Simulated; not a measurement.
# What PBE and CCSD(T) cost for C2H6SSe

C2H6SSe (SMILES CSC[SeH]) has 10 atoms, and is taken here as neutral and with spin multiplicity 1. A run at the CCSD(T)/def2-TZVPP level (236 basis functions) needed 2.6 min, on 4 threads of an Arm Neoverse V1. Every run below took under five minutes.

Neighbour distances: C–Se 1.96 Å, C–S 1.79 Å, Se–H 1.47 Å, C–H 1.09 Å. Single points, run with an electronic-structure code. Each run used 4 threads of an Arm Neoverse V1.

| Method | Basis | Energy (hartree) | Correlation energy (hartree) | HOMO–LUMO gap (eV) | Dipole (D) | Wall time | Notes |
| --- | --- | --- | --- | --- | --- | --- | --- |
| PBE-D4 | def2-TZVPP (236 functions) | −2878.96908 | – | 4.10 | 0.82 | 2.5 s | also forces |
| r²SCAN-D4 | def2-TZVPP (236 functions) | −2879.51790 | – | 4.57 | 0.86 | 5.0 s | also forces |
| B3LYP-D4 | def2-TZVPP (236 functions) | −2879.67714 | – | 5.69 | 0.82 | 5.0 s | also forces |
| PBE0-D4 | def2-TZVPP (236 functions) | −2879.09136 | – | 6.16 | – | 3.3 s |  |
| ωB97X-V | def2-TZVPP (236 functions) | −2879.30168 | – | 10.56 | – | 7.5 s |  |
| B2PLYP | def2-TZVPP (236 functions) | −2879.01990 | – | – | – | 6.0 s | 16 frozen orbitals |
| MP2 | def2-QZVPP (453 functions) | −2877.84757 | −1.15038 | – | – | 24 s | 16 frozen orbitals |
| CCSD(T) | def2-TZVPP (236 functions) | −2877.52197 | −0.88743 | – | – | 2.6 min | 16 frozen orbitals |

With matching settings and hardware, r²SCAN-D4/def2-TZVPP took about 2.0 times as long as PBE-D4/def2-TZVPP, and B3LYP-D4/def2-TZVPP about 2.0 times. No ratio to PBE-D4/def2-TZVPP is drawn for the other higher levels, since the runs differ in settings.

The CCSD(T)/def2-TZVPP run was launched with `dft run in.yaml --threads 4 --pin off --events-out ev --progress --plain --max-ram 10444MiB`.

Each time is the wall time of a single run on a shared host, where other jobs can slow it. The times of the program are those of a development build of December 2026. Unless noted, its times include a search for a lower state from other starts. The results hold for the settings shown, and need not be converged.
